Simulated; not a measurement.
# The cost of calculations on C2H4F2Sn

C2H4F2Sn (SMILES FC[CH](F)[SnH]) has 9 atoms, and is taken here as neutral and with spin multiplicity 1. A run at the r²SCAN-D4/def2-SVP level (102 basis functions) needed 2.2 s, on 2 threads of an Arm Neoverse V1.

Neighbour distances include: Sn–C 2.33 Å, C–F 1.40 Å, C–C 1.51 Å, Sn–H 1.82 Å. Single points, run with an electronic-structure code. Each one ran with 2 threads of an Arm Neoverse V1.

| Method | Basis | Energy (hartree) | Wall time | Notes |
| --- | --- | --- | --- | --- |
| r²SCAN-D4 | def2-SVP (102 functions) | −492.28185 | 2.2 s | no search from other starts; core potential |
| HF | STO-3G (51 functions) | −6236.44525 | 0.42 s |  |

No ratio is drawn from the two times, since the runs differ in settings.

The r²SCAN-D4/def2-SVP run was launched with `dft run input.yaml --threads 2 --pin off --max-ram 4350MiB --events-out events.jsonl --progress --plain --runs-dir runs`.

Each time is the wall time of a single run on a host shared with other jobs, which makes it rough. The times of the program are those of a development build of December 2026. Unless noted, its times include a search for a lower state from other starts. The results hold for the settings shown, and need not be converged.
